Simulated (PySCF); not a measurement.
# C6H9NS: results and run times by method

C6H9NS (SMILES CCc1ncc(C)s1) has 17 atoms, and is taken here as neutral and with spin multiplicity 1. An NMR calculation at the PBE0/pcSseg-1 level (188 basis functions) needed 41 s in PySCF, on 1 thread of an Arm Neoverse N1.

Neighbour distances: C–S 1.74 to 1.76 Å, C–N 1.28 to 1.36 Å, C–C 1.36 to 1.52 Å, C–H 1.08 to 1.09 Å. NMR calculation, computed with PySCF 2.14.0 (with in-house routines). Settings: pcSseg-1 (188 functions); density fitting. PBE0 took 41 s on 1 thread of an Arm Neoverse N1. Result: mean C shielding 99.7 ppm, mean H shielding 28.88 ppm, HOMO–LUMO gap 6.18 eV.

Another geometry was used too. Neighbour distances: C–S 1.73 to 1.75 Å, C–N 1.30 to 1.37 Å, C–C 1.37 to 1.53 Å, C–H 1.09 to 1.10 Å. TDDFT calculation with polarisability, run with PySCF 2.14.0 (with in-house routines). Settings: def2-SVPD (239 functions); density fitting; continuum solvent, acetonitrile. ωB97X-D (6 singlets) took 2.0 min on 1 thread of an Intel Xeon at 2.5 GHz. Result: lowest singlet excitation 5.36 eV, HOMO–LUMO gap 9.56 eV.

Each time is the wall time of a single run on a shared host, where other jobs can slow it. The results hold for the settings shown, and need not be converged.
